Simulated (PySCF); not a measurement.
# What OPBE and PBE0 cost for C2H10OSi2

C2H10OSi2 (SMILES OCC([SiH3])[SiH3]) has 15 atoms, and is taken here as neutral and with spin multiplicity 1. An NMR calculation at the PBE0/pcSseg-1 level (149 basis functions) took 25 s in PySCF, on 1 thread of an Arm Neoverse N1. Every run below took under a minute.

Neighbour distances include: Si–C 1.90 to 1.91 Å, C–O 1.41 Å, C–C 1.52 Å, Si–H 1.46 to 1.47 Å. NMR calculations, computed with PySCF 2.14.0 (with in-house routines). Settings: density fitting.

| Method | Basis | Mean C shielding (ppm) | Mean H shielding (ppm) | HOMO–LUMO gap (eV) | Wall time | Hardware | Notes |
| --- | --- | --- | --- | --- | --- | --- | --- |
| OPBE | pcSseg-1 (149 functions) | 148.6 | 28.40 | 6.27 | 17 s | 1 thread, Arm Neoverse V2 |  |
| B3LYP | ANO-RCC-VDZP (128 functions) | 144.2 | 28.55 | 7.62 | 36 s | 1 thread, Arm Neoverse N1 | continuum solvent, benzene |
| PBE0 | pcSseg-1 (149 functions) | 148.1 | 28.37 | 8.58 | 25 s | 1 thread, Arm Neoverse N1 | continuum solvent, methanol; also field gradients |

No ratio to OPBE/pcSseg-1 is drawn for B3LYP/ANO-RCC-VDZP or PBE0/pcSseg-1, since the runs differ in hardware and settings.

Times are wall-clock times, each measured once on a shared host, where other jobs can slow it. The results hold for the settings shown, and need not be converged.
